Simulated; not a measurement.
# C4H4S2Se: results and run times by method

C4H4S2Se (SMILES Sc1c[se]c(S)c1) has 11 atoms, and is taken here as neutral and with spin multiplicity 1. A run at the CCSD(T)/def2-SVP level (144 basis functions) took 84 s, on 2 threads of an Intel Xeon at 2.5 GHz (Skylake/Cascade Lake). Every run below took under five minutes.

Neighbour distances include: C–Se 1.86 to 1.88 Å, C–S 1.76 to 1.78 Å, C–C 1.37 to 1.43 Å, S–H 1.35 to 1.36 Å. Single points, run with an electronic-structure code. Hardware for each run: 2 threads of an Intel Xeon at 2.5 GHz (Skylake/Cascade Lake).

| Method | Basis | Energy (hartree) | Correlation energy (hartree) | Wall time | Notes |
| --- | --- | --- | --- | --- | --- |
| MP2 | def2-TZVPP (312 functions) | −3350.00826 | −1.26200 | 46 s | 23 frozen orbitals |
| CCSD(T) | def2-SVP (144 functions) | −3349.10915 | −1.11028 | 84 s | 23 frozen orbitals |

No ratio is drawn from the two times, since the runs differ in settings.

Another geometry was used too. Neighbour distances include: C–Se 1.86 to 1.87 Å, C–S 1.76 Å, C–C 1.36 to 1.42 Å, S–H 1.33 Å. Single point, run with an electronic-structure code. Settings: def2-SVP (144 functions); no search from other starts. r²SCAN-D4 took 6.9 s on 2 threads of an Intel Xeon at 2.5 GHz (Skylake/Cascade Lake). Result: energy −3351.94240 hartree, HOMO–LUMO gap 3.69 eV.

The CCSD(T)/def2-SVP run was launched with `dft run input.yaml --threads 2 --pin off --max-ram 5220MiB --events-out events.jsonl --progress --plain --runs-dir runs`.

Each time is the wall time of a single run on a shared host, where other jobs can slow it. The times of the program are those of a development build of December 2026. Unless noted, its times include a search for a lower state from other starts. Results belong to these settings; their convergence is not shown here.
